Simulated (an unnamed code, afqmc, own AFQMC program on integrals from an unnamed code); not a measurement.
# What PBE and CCSDT(Q) cost for GeNH

GeNH has 3 atoms, and is taken here as neutral and with spin multiplicity 5, which need not be its ground state. A run at the CCSDT(Q)/cc-pVTZ level (87 basis functions) needed 28 s in the unnamed code, on one NVIDIA H100 GPU and 1 thread of an AMD EPYC 7R13 (Zen 3).

Neighbour distances: Ge–N 1.89 Å, Ge–H 1.60 Å. Single points, run with the unnamed code. Settings: unrestricted.

| Method | Basis | Energy (hartree) | Correlation energy (hartree) | Wall time | Hardware | Notes |
| --- | --- | --- | --- | --- | --- | --- |
| PBE | cc-pVTZ (87 functions) | −2131.80014 | – | 2.0 s | 1 thread, AMD EPYC 7R13 (Zen 3) |  |
| r²SCAN | cc-pVTZ (87 functions) | −2132.14893 | – | 3.5 s | 1 thread, AMD EPYC 7R13 (Zen 3) |  |
| HF | cc-pVTZ (87 functions) | −2130.30907 | – | 2.8 s | 1 thread, AMD EPYC 7R13 (Zen 3) |  |
| B3LYP | cc-pVTZ (87 functions) | −2132.22892 | – | 1.6 s | 1 thread, AMD EPYC 7R13 (Zen 3) |  |
| PBE0 | cc-pVTZ (87 functions) | −2131.85799 | – | 1.7 s | 1 thread, AMD EPYC 7R13 (Zen 3) |  |
| ωB97M-V | cc-pVTZ (87 functions) | −2132.04581 | – | 6.0 s | 1 thread, AMD EPYC 7R13 (Zen 3) |  |
| B2PLYP | cc-pVTZ (87 functions) | −2131.72679 | – | 3.0 s | 1 thread, AMD EPYC 7R13 (Zen 3) | 15 frozen orbitals |
| RPA@PBE | cc-pVTZ (87 functions) | −2130.68040 | −0.41097 | 2.7 s | 1 thread, AMD EPYC 7R13 (Zen 3) | 15 frozen orbitals |
| CCSD(T) | cc-pVTZ (87 functions) | −2130.54778 | −0.23869 | 8.5 s | 1 thread, AMD EPYC 7R13 (Zen 3) | 15 frozen orbitals |
| CCSD(T) | def2-QZVPP (176 functions) | −2130.56870 | −0.25219 | 16 s | 1 × NVIDIA H100 + 1 thread, AMD EPYC 7R13 (Zen 3) | 15 frozen orbitals |
| CCSDT(Q) | cc-pVTZ (87 functions) | −2130.54966 | −0.24056 | 28 s | 1 × NVIDIA H100 + 1 thread, AMD EPYC 7R13 (Zen 3) | 15 frozen orbitals |
| CCSDTQ | cc-pVDZ (46 functions) | −2130.41485 | −0.19350 | 33 s | 1 × NVIDIA H100 + 2 threads, AMD EPYC 7R13 (Zen 3) | 15 frozen orbitals |

No ratio to PBE/cc-pVTZ is drawn for the higher levels, because of different hardware or settings or searches for a lower state. CCSDT(Q)/cc-pVTZ lies 1.88 millihartree below CCSD(T)/cc-pVTZ.

The geometry is the same as above. Single point, computed with afqmc (an in-house AFQMC program). Settings: cc-pVTZ (87 functions); unrestricted; 10 correlated electrons; integrals made beforehand. AFQMC/HF (phaseless, with the HF trial state; statistical error 0.94 millihartree) result: energy −2130.54556 hartree.

The CCSDT(Q)/cc-pVTZ run was launched with `dft run in.yaml --threads 1 --pin off --events-out ev --progress --plain --max-ram 16896MiB --backend cuda --devices 0, --max-vram 18GiB`.

Times are wall-clock times, each measured once on a host shared with other jobs, which makes it rough. Other jobs may have used the GPU too. The times of the unnamed code are those of a development build of December 2026. Unless noted, its times include a search for a lower state from other starts. The results hold for the settings shown, and need not be converged.
